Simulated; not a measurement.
# What PBE and CCSD(T) cost for MgH2O2

MgH2O2 has 5 atoms, and is taken here as neutral and with spin multiplicity 1. A run at the CCSD(T)/def2-TZVPP level (122 basis functions) finished in 6.5 s, on 4 threads of an Arm Neoverse V2, building on an earlier run.

Neighbour distances: Mg–O 1.89 to 2.04 Å, O–O 1.52 Å, Mg–H 1.68 Å, O–H 0.96 Å. Single points, computed with an electronic-structure code. Settings: no search from other starts; started from an earlier run. Hardware for each run: 4 threads of an Arm Neoverse V2.

| Method | Basis | Energy (hartree) | Correlation energy (hartree) | HOMO–LUMO gap (eV) | Dipole (D) | Wall time | Notes |
| --- | --- | --- | --- | --- | --- | --- | --- |
| PBE-D4 | def2-TZVP (106 functions) | −351.44737 | – | 3.80 | 1.66 | 0.55 s | also forces |
| r²SCAN-D4 | def2-TZVP (106 functions) | −351.62416 | – | 4.57 | – | 1.0 s |  |
| B3LYP-D4 | def2-TZVP (106 functions) | −351.75230 | – | 6.26 | – | 0.55 s |  |
| PBE0-D4 | def2-TZVP (106 functions) | −351.45456 | – | 6.86 | – | 0.50 s |  |
| PBE-QIDH | def2-TZVP (106 functions) | −351.39180 | – | – | – | 0.85 s | 3 frozen orbitals |
| CCSD(T) | def2-TZVPP (122 functions) | −351.21281 | −0.72967 | – | – | 6.5 s | 3 frozen orbitals |

No ratio to PBE-D4/def2-TZVP is drawn for the higher levels, since the runs differ in settings.

The CCSD(T)/def2-TZVPP run was launched with `dft run in.yaml --threads 4 --pin off --events-out ev --progress --plain --max-ram 3916MiB`.

Each time is the wall time of a single run on a shared host, where other jobs can slow it. The times of the program are those of a development build of December 2026. The results hold for the settings shown, and need not be converged.
